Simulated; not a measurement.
C3H5BrN2Si at 3 levels of theory: results, times and hardware

C3H5BrN2Si (SMILES [SiH3]n1cc(Br)cn1) has 12 atoms, and is taken here as neutral and with spin multiplicity 1. A run at the CCSD(T)/def2-SVP level (145 basis functions) took 2.3 min, on 2 threads of an AMD EPYC (Zen 3). Every run below took under five minutes.

Neighbour distances include: C–Br 1.88 Å, Si–N 1.80 Å, N–N 1.36 Å, C–N 1.33 to 1.37 Å. Single points, computed with an electronic-structure code. Each one ran with 2 threads of an AMD EPYC (Zen 3).

Method   Basis                       Energy (hartree)  Correlation energy (hartree)  Wall time  Notes
MP2      def2-TZVPP (315 functions)  −3088.11147       −1.28006                      48 s       19 frozen orbitals
CCSD(T)  def2-SVP (145 functions)    −3087.28608       −1.12807                      2.3 min    19 frozen orbitals

No ratio is drawn from the two times, since the runs differ in settings.

Another geometry was used too. Neighbour distances include: C–Br 1.88 Å, Si–N 1.76 Å, N–N 1.34 Å, C–N 1.31 to 1.35 Å. Single point, run with an electronic-structure code. Settings: def2-SVP (145 functions); no search from other starts. r²SCAN-D4 took 12 s on 2 threads of an AMD EPYC (Zen 3). Result: energy −3089.73253 hartree, HOMO–LUMO gap 5.17 eV.

The CCSD(T)/def2-SVP run was launched with:
    dft run input.yaml --threads 2 --pin off --max-ram 5220MiB --events-out events.jsonl --progress --plain --runs-dir runs

Each time is the wall time of a single run on a shared host, where other jobs can slow it. The program was a development build of December 2026, and later builds may differ in speed. Unless noted, its times include a search for a lower state from other starts. Results belong to these settings; their convergence is not shown here.
